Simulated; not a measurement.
WSi48C47: results and run times by method

The system is a supercell of composition WSi48C47 with a charge of −1 per cell. A run at the HSE06 level (96 atoms, 1×1×1 shifted k mesh) needed 48 s, on one NVIDIA GB300 GPU and 8 threads of an Arm Neoverse V2. Every run below took under a minute.

Cell: 96 atoms, edges of 9.234, 10.663 and 10.076 Å, angles of 90°, 10.33 Å³ per atom. Single point with forces, populations and analysis of states, computed with an electronic-structure code. Settings: plane waves to 420 eV with PAW; a 1×1×1 shifted k mesh; spin-polarised; symmetry off. HSE06 took 48 s on one NVIDIA GB300 GPU and 8 threads of an Arm Neoverse V2. Result: largest force 0.276 eV/Å.

At one k point in this cell, the results of HSE06 may be off.

Starting cell: 96 atoms, edges of 9.234, 10.663 and 10.076 Å, angles of 90°, 10.33 Å³ per atom. Its atoms' positions may differ from those above. Relaxation of the atoms, run with an electronic-structure code. Further output: populations. Settings: plane waves to 420 eV with PAW; a 1×1×1 shifted k mesh; spin-polarised; symmetry off. PBEsol took 29 s on one NVIDIA GB300 GPU and 8 threads of an Arm Neoverse V2. Result: gap 0.36 eV, net moment 1.00 μB.

The HSE06 run was launched with:
    dft run in.yaml --threads 8 --pin off --max-ram 118750MiB --runs-dir r --events-out ev --progress --plain --backend cuda --devices 0,

Each time is the wall time of a single run on a shared host, where other jobs can slow it. Other jobs may have used the GPU too. The times of the program are those of a development build of December 2026. With spin, its times can include a search for a lower state. Gaps lie between the cell's highest filled and lowest empty level on the k mesh. The results hold for the settings shown, and need not be converged.
